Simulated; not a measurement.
# AlSi31C32: results and run times by method

The system is a supercell of composition AlSi31C32 with a charge of −2 per cell. A run at the HSE06 level (64 atoms, 1×1×1 shifted k mesh) needed 3.6 min, on 7 threads of an Arm Neoverse V2. Every run below took under five minutes.

Cell: 64 atoms, edges of 8.714 Å, angles of 90°, 10.34 Å³ per atom. Single points with forces, populations and analysis of states, run with an electronic-structure code. Settings: a 1×1×1 shifted k mesh; spin-polarised; symmetry off. Each run used 7 threads of an Arm Neoverse V2.

| Method | Basis | Gap (eV) | Largest force (eV/Å) | Net moment (μB) | Wall time |
| --- | --- | --- | --- | --- | --- |
| r²SCAN | PAW, 500 eV | 0.17 | 0.050 | 1.00 | 43 s |
| HSE06 | PAW, 420 eV | – | 0.033 | – | 3.6 min |

No ratio is drawn from the two times, since the runs differ in settings. At one k point in this cell, the results of HSE06 may be off.

The HSE06 run was launched with `dft run in.yaml --threads 7 --pin off --max-ram 13300MiB --runs-dir r --events-out ev --progress --plain`.

Each time is the wall time of a single run on a shared host, where other jobs can slow it. The program was a development build of December 2026, and later builds may differ in speed. With spin, its times can include a search for a lower state. Gaps lie between the cell's highest filled and lowest empty level on the k mesh. The 1×1×1 mesh is coarse, and a denser one would cost more. Some runs may not have reached the lowest state. The results hold for the settings shown, and need not be converged.
